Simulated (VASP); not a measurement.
# Ti3: results and run times by method

The system is a slab of composition Ti3. A run at the r²SCAN level (3 atoms, 12×12×1 k mesh) needed 10 min in VASP, with 1 MPI rank on an Intel Xeon Platinum 8488C (Sapphire Rapids).

Starting cell: 3 atoms, edges of 2.939, 2.939 and 19.650 Å, angles of 90°, 90° and 120°. Relaxation of the atoms, computed with VASP 6.6.1. Settings: plane waves to 520 eV with PAW (Ti_sv); a 12×12×1 k mesh; no spin polarisation. PBE took 6.3 min with 1 MPI rank on an Intel Xeon Platinum 8488C (Sapphire Rapids). Result: no gap.

Another structure of this composition: 3 atoms, edges of 2.936, 2.936 and 21.636 Å, angles of 90°, 90° and 120°. Single point with forces and stress, computed with VASP 6.6.1. Settings: plane waves to 520 eV with PAW (Ti_sv); a 12×12×1 k mesh; no spin polarisation. r²SCAN took 10 min with 1 MPI rank on an Intel Xeon Platinum 8488C (Sapphire Rapids). Result: no gap, largest force 0.031 eV/Å.

The time of r²SCAN includes a first step with PBE, which took 1.7 min. A busy host probably lengthened the run of r²SCAN.

Each step of the r²SCAN run was launched with `mpirun -np 1 vasp_std > vasp.out`.

Times are wall-clock times, each measured once on a host shared with other jobs, which makes it rough. Results belong to these settings; their convergence is not shown here.
